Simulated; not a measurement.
# C2H21N5NiOS at 8 levels of theory: results, times and hardware

C2H21N5NiOS has 31 atoms, and is taken here with a charge of +2 and with spin multiplicity 1. A run at the RPA@PBE/def2-TZVP level (456 basis functions) took 6.0 s, on one NVIDIA H100 GPU and 2 threads of an AMD EPYC 7R13 (Zen 3), building on an earlier run.

Neighbour distances include: Ni–N 1.93 to 1.95 Å, S–O 1.56 Å, C–S 1.80 Å, N–H 1.02 to 1.06 Å. No bond of normal length joins NiN4H12, C2H6OS and NH3, which come within 1.66 Å. Single points, computed with an electronic-structure code. Settings: no search from other starts. Each run used one NVIDIA H100 GPU and 2 threads of an AMD EPYC 7R13 (Zen 3).

| Method | Basis | Energy (hartree) | Correlation energy (hartree) | HOMO–LUMO gap (eV) | Wall time | Notes |
| --- | --- | --- | --- | --- | --- | --- |
| PBE-D4 | def2-TZVP (456 functions) | −2343.24240 | – | 1.14 | 3.2 s | density fitting; started from an earlier run |
| r²SCAN-D4 | def2-TZVP (456 functions) | −2343.88635 | – | 1.57 | 3.4 s | density fitting; started from an earlier run |
| HF | 6-31G (154 functions) | −2338.52228 | – | 12.78 | 1.6 s |  |
| B3LYP-D4 | def2-TZVP (456 functions) | −2344.26923 | – | 4.17 | 2.5 s | density fitting; started from an earlier run |
| PBE0-D4 | def2-TZVP (456 functions) | −2343.28662 | – | 4.78 | 2.8 s | density fitting; started from an earlier run |
| r²SCANh-D4 | def2-TZVP (456 functions) | −2343.83257 | – | 3.10 | 3.5 s | density fitting; started from an earlier run |
| MP2 | def2-TZVP (456 functions) | −2341.70761 | −2.49531 | – | 4.8 s | 18 frozen orbitals; started from an earlier run |
| RPA@PBE | def2-TZVP (456 functions) | −2342.93251 | −3.95224 | – | 6.0 s | 18 frozen orbitals; started from an earlier run |

No ratio to PBE-D4/def2-TZVP is drawn for the higher levels, because of different settings or a start from an earlier run. A busy host probably lengthened these runs.

The RPA@PBE/def2-TZVP run was launched with `dft run in.yaml --threads 2 --pin off --events-out ev --progress --plain --max-ram 22528MiB --backend cuda --devices 0, --max-vram 18GiB`.

Each time is the wall time of a single run on a shared host, where other jobs can slow it. Other jobs may have used the GPU too. The program was a development build of December 2026, and later builds may differ in speed. Results belong to these settings; their convergence is not shown here.
